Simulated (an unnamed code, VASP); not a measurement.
# BeSi11N15: results and run times by method

The system is a supercell of composition BeSi11N15. A run at the HSE06 level (27 atoms, 1×1×1 shifted k mesh) needed 12 s in the unnamed code, on 8 threads of an Intel Xeon 6975P-C (Granite Rapids).

Cell: 27 atoms, edges of 7.663, 7.663 and 5.852 Å, angles of 90°, 90° and 120°, 11.02 Å³ per atom. Single points with forces, computed with the unnamed code. Settings: a 1×1×1 shifted k mesh; spin-polarised; total moment held. Each one ran with 8 threads of an Intel Xeon 6975P-C (Granite Rapids).

| Method | Basis | Gap (eV) | Largest force (eV/Å) | Net moment (μB) | Wall time |
| --- | --- | --- | --- | --- | --- |
| LDA | PAW (an earlier set), 420 eV | 0.31 | 0.220 | 1.00 | 1.5 s |
| PBEsol | PAW (an earlier set), 420 eV | 0.35 | 0.084 | 1.00 | 1.5 s |
| r²SCAN | PAW (an earlier set), 500 eV | 0.54 | 0.660 | 1.00 | 4.3 s |
| HSE06 | PAW (an earlier set), 420 eV | 1.28 | 1.007 | 1.00 | 12 s |

No ratio to LDA is drawn for r²SCAN or HSE06, because of different settings or searches for a lower state. The gap is 0.97 eV wider with HSE06 than with LDA. At one k point in this cell, the results of HSE06 may be off.

Cell: 27 atoms, edges of 7.663, 7.663 and 5.852 Å, angles of 90°, 90° and 120°, 11.02 Å³ per atom. Its atoms' positions may differ from those above. Single points with forces, stress and populations, run with VASP 6.6.1. Settings: plane waves to 520 eV with PAW (Be, N, Si); a 1×1×1 k mesh; spin-polarised; total moment held.

| Method | Pressure (GPa) | Largest force (eV/Å) | Net moment (μB) | Hardware | Notes |
| --- | --- | --- | --- | --- | --- |
| PBE | 0.9 | 0.021 | 1.00 | 1 MPI rank, Intel Xeon |  |
| PBE0 | −5.8 | 0.658 | 1.00 | 1 × NVIDIA H100 + 1 MPI rank, AMD EPYC 7R13 (Zen 3) | PRECFOCK = Fast; also fields on a grid |

The HSE06 run was launched with `dft run input.yaml --threads 8 --pin off --max-ram 18841MiB --backend cpu --events-out ev --progress --plain --runs-dir out`.

Times are wall-clock times, each measured once on a shared host, where other jobs can slow it. The times of the unnamed code are those of a development build of December 2026. With spin, its times can include a search for a lower state. Gaps lie between the cell's highest filled and lowest empty level on the k mesh. The 1×1×1 mesh is coarse, and a denser one would cost more. The results hold for the settings shown, and need not be converged.
